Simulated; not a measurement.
# How long does r²SCAN50 take for C2H7OSi?

C2H7OSi (SMILES CO[SiH+]C) has 11 atoms, and is taken here with a charge of +1 and with spin multiplicity 1. A run at the r²SCAN50-D4/ANO-RCC-VTZP level (222 basis functions) took 3.2 s, on 4 threads of an AMD EPYC 9R45 (Zen 5). Every run below took under ten seconds.

Neighbour distances include: Si–O 1.56 Å, Si–C 1.87 Å, C–O 1.42 Å, Si–H 1.45 Å. Single points, run with an electronic-structure code. Each run used 2 threads of an Arm Neoverse V1.

| Method | Basis | Energy (hartree) | Wall time | Notes |
| --- | --- | --- | --- | --- |
| r²SCAN-D4 | def2-SVP (95 functions) | −444.55361 | 1.7 s | no search from other starts |
| HF | STO-3G (31 functions) | −438.16371 | 0.12 s |  |

No cost ratio is given, since the runs differ in settings.

Another geometry was used too. Neighbour distances include: Si–O 1.65 Å, Si–C 1.87 Å, C–O 1.41 Å, Si–H 1.50 Å. Single point with forces, run with an electronic-structure code. Settings: ANO-RCC-VTZP (222 functions). r²SCAN50-D4 took 3.2 s on 4 threads of an AMD EPYC 9R45 (Zen 5). Result: energy −445.45642 hartree.

The r²SCAN50-D4/ANO-RCC-VTZP run was launched with `dft run in.yaml --threads 4 --pin off --events-out ev --progress --plain --max-ram 10444MiB`.

Each time is the wall time of a single run on a shared host, where other jobs can slow it. The times of the program are those of a development build of December 2026. Unless noted, its times include a search for a lower state from other starts. The results hold for the settings shown, and need not be converged.
